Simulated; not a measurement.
# What HF and r²SCAN cost for CH4ClSiSn

CH4ClSiSn has 8 atoms, and is taken here with a charge of +1 and with spin multiplicity 1. A run at the r²SCAN-D4/def2-SVP level (96 basis functions) took 9.6 s, on 1 thread of an AMD EPYC (Zen 3). Every run below took under ten seconds.

Neighbour distances include: Sn–Si 3.10 Å, Si–Cl 2.00 Å, Si–C 1.93 Å, Sn–H 2.02 Å. Single points, computed with an electronic-structure code. Each run used 1 thread of an AMD EPYC (Zen 3).

| Method | Basis | Energy (hartree) | HOMO–LUMO gap (eV) | Wall time | Notes |
| --- | --- | --- | --- | --- | --- |
| r²SCAN-D4 | def2-SVP (96 functions) | −1003.90600 | 0.39 | 9.6 s | no search from other starts; core potential |
| HF | STO-3G (54 functions) | −6742.94456 | – | 4.2 s |  |

No cost ratio is given, since the runs differ in settings.

The r²SCAN-D4/def2-SVP run was launched with `dft run input.yaml --threads 1 --pin off --max-ram 2610MiB --events-out events.jsonl --progress --plain --runs-dir runs`.

Times are wall-clock times, each measured once on a shared host, where other jobs can slow it. The times of the program are those of a development build of December 2026. Unless noted, its times include a search for a lower state from other starts. Results belong to these settings; their convergence is not shown here.
